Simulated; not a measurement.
# C4H6FGeN at 2 levels of theory: results, times and hardware

C4H6FGeN (SMILES Fc1c[nH][c]([GeH3])c1) has 13 atoms, and is taken here as neutral and with spin multiplicity 1. A run at the r²SCAN-D4/def2-SVP level (146 basis functions) finished in 3.0 s, on 2 threads of an Arm Neoverse V2.

Neighbour distances include: Ge–C 1.93 Å, C–F 1.34 Å, C–N 1.36 Å, C–C 1.37 to 1.40 Å. Single points, run with an electronic-structure code. Each run used 2 threads of an Arm Neoverse V2.

| Method | Basis | Energy (hartree) | HOMO–LUMO gap (eV) | Wall time | Notes |
| --- | --- | --- | --- | --- | --- |
| r²SCAN-D4 | def2-SVP (146 functions) | −2386.94376 | 5.09 | 3.0 s | no search from other starts |
| HF | STO-3G (54 functions) | −2356.63461 | – | 0.30 s |  |

No cost ratio is given, since the runs differ in settings.

The r²SCAN-D4/def2-SVP run was launched with `dft run input.yaml --threads 2 --pin off --max-ram 5220MiB --events-out events.jsonl --progress --plain --runs-dir runs`.

Each time is the wall time of a single run on a host shared with other jobs, which makes it rough. The program was a development build of December 2026, and later builds may differ in speed. Unless noted, its times include a search for a lower state from other starts. The results hold for the settings shown, and need not be converged.
